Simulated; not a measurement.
# Al2O3 at 2 levels of theory: results, times and hardware

The system is a periodic cell of composition Al2O3. A run at the r²SCAN level (120 atoms, 1×1×1 shifted k mesh) finished in 2.3 min, on 7 threads of an Arm Neoverse V2.

Cell: 120 atoms, space group P1, edges of 9.548, 9.548 and 13.014 Å, angles of 90°, 90° and 120°, 8.56 Å³ per atom. Single points with forces, populations and analysis of states, run with an electronic-structure code. Settings: a 1×1×1 shifted k mesh; no spin polarisation; symmetry off. Each run used 7 threads of an Arm Neoverse V2.
- PBE (plane waves to 420 eV with PAW): 88 s; gap 5.52 eV, largest force 10.289 eV/Å
- r²SCAN (plane waves to 500 eV with PAW): 2.3 min; gap 6.32 eV, largest force 10.396 eV/Å

No cost ratio is given, since the runs differ in settings. The forces show that the atoms are well away from equilibrium.

The r²SCAN run was launched with `dft run in.yaml --threads 7 --pin off --max-ram 13300MiB --runs-dir r --events-out ev --progress --plain`.

Each time is the wall time of a single run on a host shared with other jobs, which makes it rough. The program was a development build of December 2026, and later builds may differ in speed. Gaps are read on the k mesh, which can miss the band edges. The 1×1×1 mesh is coarse, and a denser one would cost more. Results belong to these settings; their convergence is not shown here.
